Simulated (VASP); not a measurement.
Ga13B3As16 at 2 levels of theory: results, times and hardware

The system is a periodic cell of composition Ga13B3As16. A run at the r²SCAN level (64 atoms, 1×1×1 shifted k mesh) needed 10 min in VASP, with 4 MPI ranks on an AMD EPYC 9R45 (Zen 5).

Cell: 64 atoms, space group P1, edges of 10.977 Å, angles of 90°, 20.67 Å³ per atom. Single points with forces and stress, computed with VASP 6.6.1. Settings: a 1×1×1 shifted k mesh; no spin polarisation; symmetry off.

Method  Basis                      Gap (eV)  Pressure (GPa)  Largest force (eV/Å)  Wall time  Hardware
PBEsol  PAW (As, B, Ga_d), 520 eV  1.18      0.2             0.155                 5.4 min    1 × NVIDIA H100 + 1 MPI rank, AMD EPYC 7R13 (Zen 3)
r²SCAN  PAW (As, B, Ga_d), 620 eV  1.56      0.6             0.166                 10 min     4 MPI ranks, AMD EPYC 9R45 (Zen 5)
r²SCAN  PAW (As, B, Ga_d), 520 eV  1.55      0.7             0.262                 14 min     1 × NVIDIA H100 + 1 MPI rank, AMD EPYC 7R13 (Zen 3)

No ratio to PBEsol is drawn for r²SCAN (CPU) or r²SCAN (GPU), since the runs differ in hardware or settings. The gap is 0.37 eV wider with r²SCAN (GPU) than with PBEsol. The times of r²SCAN (CPU) and r²SCAN (GPU) include a first step with PBE, which took 3.8 min and 3.4 min.

Each step of the r²SCAN (CPU) run was launched with:
    mpirun -np 4 vasp_std > vasp.out

Times are wall-clock times, each measured once on a shared host, where other jobs can slow it. Other jobs may have used the GPU too. Gaps are read on the k mesh, which can miss the band edges. The results hold for the settings shown, and need not be converged.
